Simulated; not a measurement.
# What PBEsol and CCSD(T) cost for SiH3SO3

SiH3SO3 (SMILES O=S(=O)=O.[SiH3-]) has 8 atoms, and is taken here with a charge of −1 and with spin multiplicity 1. A run at the CCSD(T)/pcseg-1 level (93 basis functions) needed 14 s, on 1 thread of an Intel Xeon at 2.7 GHz. Every run below took under a minute.

Neighbour distances: S–O 1.42 Å, Si–H 1.55 Å. No bond of normal length joins SO3 and SiH3, which come within 2.36 Å. Single points, run with an electronic-structure code. Settings: pcseg-1 (93 functions). Each one ran with 1 thread of an Intel Xeon at 2.7 GHz.

| Method | Energy (hartree) | Correlation energy (hartree) | Wall time | Notes |
| --- | --- | --- | --- | --- |
| PBEsol | −912.53240 | – | 5.1 s |  |
| SVWN5 | −910.87527 | – | 2.6 s |  |
| B97M-V | −914.69773 | – | 12 s |  |
| HF | −912.49641 | – | 1.2 s |  |
| B3LYP-D3(BJ) | −915.01129 | – | 6.9 s |  |
| LC-ωPBE | −914.61650 | – | 3.6 s |  |
| ωB97M-V | −914.83357 | – | 11 s |  |
| B2PLYP | −914.48246 | – | 5.4 s | 13 frozen orbitals |
| MP2 | −913.30860 | −0.81219 | 1.6 s | 13 frozen orbitals |
| RPA@PBE | −913.66690 | −1.25759 | 13 s | 13 frozen orbitals |
| CCSD(T) | −913.35089 | −0.85448 | 14 s | 13 frozen orbitals |

At the same numerical settings on the same kind of machine, B2PLYP took about 1.5 times as long as LC-ωPBE, and MP2 about 0.44 times. A ratio under one can come from fewer iterations or a quieter host. No ratio to LC-ωPBE is drawn for RPA@PBE or CCSD(T), because of different settings or searches for a lower state. MP2 gives 95 % of the correlation energy of CCSD(T).

The CCSD(T) run was launched with `dft run input.yaml --threads 1 --pin off --max-ram 2610MiB --events-out events.jsonl --progress --plain --runs-dir runs`.

Each time is the wall time of a single run on a host shared with other jobs, which makes it rough. The program was a development build of December 2026, and later builds may differ in speed. Unless noted, its times include a search for a lower state from other starts. The results hold for the settings shown, and need not be converged.
